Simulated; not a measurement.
# Timings for Ga2SbN: PBE, HSE06 and more

The system is a crystal of composition Ga2SbN. A run at the HSE06 level (8 atoms, 4×4×4 k mesh) needed 88 s, on one NVIDIA H100 GPU and 2 threads of an AMD EPYC 7R13 (Zen 3).

Cell: 8 atoms, space group I-42d, edges of 6.366 Å, angles of 130.3°, 130.3° and 72.9°, 18.31 Å³ per atom. Single points with forces and stress, computed with an electronic-structure code. Settings: no spin polarisation.

| Method | Basis | k mesh | Gap (eV) | Pressure (GPa) | Largest force (eV/Å) | Wall time | Hardware | Notes |
| --- | --- | --- | --- | --- | --- | --- | --- | --- |
| PBE | PAW, 420 eV | 8×8×8 | none | 3.1 | 0.090 | 31 s | 2 threads, AMD EPYC 7R13 (Zen 3) | also bands on a path |
| r²SCAN | PAW, 500 eV | 6×6×6 | 0.33 | 0.0 | 0.000 | 20 s | 2 threads, Arm Neoverse V2 |  |
| HSE06 | PAW, 420 eV | 4×4×4 | 0.80 | −0.4 | 0.056 | 88 s | 1 × NVIDIA H100 + 2 threads, AMD EPYC 7R13 (Zen 3) | also bands on a path |

No ratio to PBE is drawn for r²SCAN or HSE06, since the runs differ in hardware and settings.

Starting cell: 8 atoms, space group I-42d, edges of 6.418 Å, angles of 130°, 130° and 73.5°, 18.95 Å³ per atom. Relaxation of cell and atoms, computed with an electronic-structure code. Settings: plane waves to 500 eV with PAW; a 6×6×6 k mesh; no spin polarisation. r²SCAN took 81 s on 2 threads of an AMD EPYC 7R13 (Zen 3). Result: relaxed volume 18.31 Å³/atom, gap 0.33 eV.

The r²SCAN (relaxation) run was launched with `dft run input.yaml --threads 2 --pin off --max-ram 29491MiB --backend cpu --events-out ev --progress --plain --runs-dir out`.

Each time is the wall time of a single run on a shared host, where other jobs can slow it. Other jobs may have used the GPU too. The times of the program are those of a development build of December 2026. Gaps are read on the k mesh, which can miss the band edges. The results hold for the settings shown, and need not be converged.
